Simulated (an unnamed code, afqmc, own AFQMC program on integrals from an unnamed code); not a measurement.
# Timings for C2H3: PBE, CCSD(T) and more

C2H3 has 5 atoms, and is taken here as neutral and with spin multiplicity 2. A run at the CCSD(T)/def2-QZVPP level (204 basis functions) needed 36 s in the unnamed code, on 4 threads of an Arm Neoverse V2.

Neighbour distances: C–C 1.43 Å, C–H 1.10 to 1.12 Å. The geometry need not be a minimum. Single points, computed with the unnamed code.

| Method | Basis | Energy (hartree) | Correlation energy (hartree) | Wall time | Hardware | Notes |
| --- | --- | --- | --- | --- | --- | --- |
| PBE | cc-pVDZ (43 functions) | −77.71207 | – | 0.69 s | 1 thread, AMD EPYC 9B45 (Zen 5) | unrestricted |
| revPBE | cc-pVDZ (43 functions) | −77.80693 | – | 0.81 s | 1 thread, AMD EPYC 9B45 (Zen 5) | unrestricted |
| B97M-V | cc-pVDZ (43 functions) | −77.83255 | – | 2.4 s | 1 thread, AMD EPYC 9B45 (Zen 5) | unrestricted |
| r²SCAN | cc-pVDZ (43 functions) | −77.77624 | – | 3.5 s | 1 thread, Intel Xeon 6975P-C (Granite Rapids) | unrestricted |
| HF | cc-pVDZ (43 functions) | −77.33097 | – | 0.24 s | 1 thread, AMD EPYC 9B45 (Zen 5) | unrestricted |
| B3LYP | cc-pVDZ (43 functions) | −77.83132 | – | 0.45 s | 1 thread, AMD EPYC 9B45 (Zen 5) | unrestricted |
| PBE0 | cc-pVDZ (43 functions) | −77.72745 | – | 0.60 s | 1 thread, Intel Xeon 6975P-C (Granite Rapids) | unrestricted |
| ωB97M-V | cc-pVDZ (43 functions) | −77.78177 | – | 1.9 s | 1 thread, Intel Xeon 6975P-C (Granite Rapids) | unrestricted |
| B2PLYP | cc-pVDZ (43 functions) | −77.73527 | – | 0.60 s | 1 thread, AMD EPYC 9B45 (Zen 5) | 2 frozen orbitals; unrestricted |
| MP2 | cc-pVDZ (43 functions) | −77.55832 | −0.22735 | 0.30 s | 1 thread, AMD EPYC 9R45 (Zen 5) | no frozen orbitals; unrestricted |
| RPA@PBE | cc-pVDZ (43 functions) | −77.73268 | −0.41918 | 1.1 s | 1 thread, AMD EPYC 9B45 (Zen 5) | 2 frozen orbitals; unrestricted |
| SC-NEVPT2(3,3) | cc-pVDZ (43 functions) | −77.55857 | – | 0.36 s | 1 thread, AMD EPYC 9R45 (Zen 5) | frozen core; restricted open-shell |
| CCSD | cc-pVDZ (43 functions) | −77.59242 | −0.26145 | 1.4 s | 1 thread, AMD EPYC 9B45 (Zen 5) | 2 frozen orbitals; unrestricted |
| CCSD(T) | def2-TZVPP (104 functions) | −77.67593 | −0.32257 | 6.5 s | 1 × NVIDIA H100 + 1 thread, AMD EPYC 7R13 (Zen 3) | 2 frozen orbitals; unrestricted |
| CCSD(T) | def2-QZVPP (204 functions) | −77.69578 | −0.33891 | 36 s | 4 threads, Arm Neoverse V2 | 2 frozen orbitals; unrestricted |
| CCSDT | STO-3G (13 functions) | −76.46990 | −0.10885 | 0.75 s | 1 thread, AMD EPYC 9B45 (Zen 5) | 2 frozen orbitals; restricted open-shell |
| CCSDT(Q) | cc-pVDZ (43 functions) | −77.60113 | −0.27016 | 15 s | 1 thread, AMD EPYC 9B45 (Zen 5) | 2 frozen orbitals; unrestricted |

No ratio to PBE/cc-pVDZ is drawn for the higher levels, because of different hardware or settings or searches for a lower state.

The geometry is the same as above. Single point, computed with afqmc (an in-house AFQMC program). Settings: cc-pVDZ (43 functions); unrestricted; 11 correlated electrons; integrals made beforehand. AFQMC/HF (phaseless, with the HF trial state; statistical error 2.11 millihartree) result: energy −77.60220 hartree.

The CCSD(T)/def2-QZVPP run was launched with `dft run in.yaml --threads 4 --pin off --events-out ev --progress --plain --max-ram 9574MiB`.

Times are wall-clock times, each measured once on a shared host, where other jobs can slow it. Other jobs may have used the GPU too. The times of the unnamed code are those of a development build of December 2026. Unless noted, its times include a search for a lower state from other starts. Results belong to these settings; their convergence is not shown here.
